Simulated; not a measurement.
# C4H2BrClN2 at 3 levels of theory: results, times and hardware

C4H2BrClN2 (SMILES Clc1cnc(Br)cn1) has 10 atoms, and is taken here as neutral and with spin multiplicity 1. A run at the CCSD(T)/def2-SVP level (144 basis functions) took 72 s, on 2 threads of an Arm Neoverse V2. Every run below took under five minutes.

Neighbour distances include: C–Br 1.88 Å, C–Cl 1.72 Å, C–N 1.32 to 1.33 Å, C–C 1.40 Å. Single points, run with an electronic-structure code. Each run used 2 threads of an Arm Neoverse V2.

| Method | Basis | Energy (hartree) | Correlation energy (hartree) | Wall time | Notes |
| --- | --- | --- | --- | --- | --- |
| MP2 | def2-TZVPP (304 functions) | −3295.00655 | −1.47407 | 19 s | 20 frozen orbitals |
| CCSD(T) | def2-SVP (144 functions) | −3294.02833 | −1.26772 | 72 s | 20 frozen orbitals |

No cost ratio is given, since the runs differ in settings.

Another geometry was used too. Neighbour distances include: C–Br 1.89 Å, C–Cl 1.71 Å, C–N 1.32 Å, C–C 1.39 to 1.40 Å. Single point, computed with an electronic-structure code. Settings: def2-SVP (144 functions); no search from other starts. r²SCAN-D4 took 3.6 s on 2 threads of an Arm Neoverse V2. Result: energy −3296.64412 hartree, HOMO–LUMO gap 3.94 eV.

The CCSD(T)/def2-SVP run was launched with `dft run input.yaml --threads 2 --pin off --max-ram 5220MiB --events-out events.jsonl --progress --plain --runs-dir runs`.

Times are wall-clock times, each measured once on a shared host, where other jobs can slow it. The times of the program are those of a development build of December 2026. Unless noted, its times include a search for a lower state from other starts. The results hold for the settings shown, and need not be converged.
